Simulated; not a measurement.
# How long does CCSDT(Q) take for Al2H?

Al2H has 3 atoms, and is taken here as neutral and with spin multiplicity 6, which need not be its ground state. A run at the CCSDT(Q)/cc-pVTZ level (82 basis functions) needed 93 s, on 1 thread of an Arm Neoverse V1. Every run below took under five minutes.

Neighbour distances: Al–Al 2.36 Å, Al–H 1.58 Å. Single points, computed with an electronic-structure code.

| Method | Basis | Energy (hartree) | Correlation energy (hartree) | Dipole (D) | Wall time | Hardware | Notes |
| --- | --- | --- | --- | --- | --- | --- | --- |
| PBE | cc-pVTZ (82 functions) | −484.88878 | – | – | 9.5 s | 1 thread, Arm Neoverse V1 | unrestricted |
| revPBE | cc-pVTZ (82 functions) | −485.06500 | – | – | 9.0 s | 1 thread, Arm Neoverse V1 | unrestricted |
| B97M-V | cc-pVTZ (82 functions) | −485.03481 | – | – | 79 s | 1 thread, Arm Neoverse V1 | unrestricted |
| r²SCAN | cc-pVTZ (82 functions) | −485.11728 | – | 0.06 | 19 s | 1 thread, Arm Neoverse V1 | unrestricted; also forces |
| HF | cc-pVTZ (82 functions) | −484.18496 | – | – | 3.0 s | 1 thread, Arm Neoverse V1 | unrestricted |
| B3LYP | cc-pVTZ (82 functions) | −485.18527 | – | – | 13 s | 1 thread, Arm Neoverse V1 | unrestricted |
| PBE0 | cc-pVTZ (82 functions) | −484.93324 | – | 0.18 | 4.2 s | 1 thread, Arm Neoverse V1 | unrestricted; also forces |
| ωB97M-V | cc-pVTZ (82 functions) | −485.09268 | – | 0.09 | 34 s | 1 thread, Arm Neoverse V1 | unrestricted; also forces |
| B2PLYP | cc-pVTZ (82 functions) | −484.90634 | – | – | 12 s | 1 thread, Arm Neoverse V1 | 10 frozen orbitals; unrestricted |
| MP2 | def2-SVP (41 functions) | −484.05517 | −0.05272 | – | 0.78 s | 1 thread, Arm Neoverse V1 | 10 frozen orbitals; unrestricted; also forces |
| RPA@PBE | cc-pVTZ (82 functions) | −484.38186 | −0.23287 | – | 14 s | 1 thread, Arm Neoverse V1 | 10 frozen orbitals; unrestricted |
| SC-NEVPT2(7,8) | def2-mTZVP (47 functions) | −484.20745 | – | – | 2.6 s | 1 thread, Arm Neoverse V1 | frozen core; restricted open-shell; also forces |
| CCSD(T) | cc-pVTZ (82 functions) | −484.28084 | −0.09587 | – | 20 s | 1 thread, Arm Neoverse V1 | 10 frozen orbitals; unrestricted; also forces |
| CCSD(T) | def2-TZVPP (98 functions) | −484.27262 | −0.09557 | – | 18 s | 1 × NVIDIA H100 + 2 threads, AMD EPYC 7R13 (Zen 3) | 10 frozen orbitals; unrestricted |
| CCSD(T) | def2-QZVPP (170 functions) | −484.29136 | −0.09964 | – | 58 s | 4 threads, Arm Neoverse V1 | 10 frozen orbitals; unrestricted |
| CCSDT(Q) | cc-pVTZ (82 functions) | −484.28308 | −0.09811 | – | 93 s | 1 thread, Arm Neoverse V1 | 10 frozen orbitals; unrestricted |
| CCSDTQ | 6-31G (28 functions) | −484.14871 | −0.04617 | – | 13 s | 1 thread, Arm Neoverse V1 | 10 frozen orbitals; unrestricted |
| full CI | 6-31G (28 functions) | −484.14868 | – | – | 6.0 s | 1 thread, Arm Neoverse V1 | 10 frozen orbitals; restricted open-shell |

No ratio to PBE/cc-pVTZ is drawn for the higher levels, because of different hardware or settings or searches for a lower state. CCSDT(Q)/cc-pVTZ lies 2.24 millihartree below CCSD(T)/cc-pVTZ. The T1 diagnostic reaches 0.069, so coupled cluster is less dependable here than usual.

The CCSDT(Q)/cc-pVTZ run was launched with `dft run in.yaml --threads 1 --pin off --events-out ev --progress --plain --max-ram 2393MiB`.

Times are wall-clock times, each measured once on a host shared with other jobs, which makes it rough. Other jobs may have used the GPU too. The program was a development build of December 2026, and later builds may differ in speed. Unless noted, its times include a search for a lower state from other starts. The results hold for the settings shown, and need not be converged.
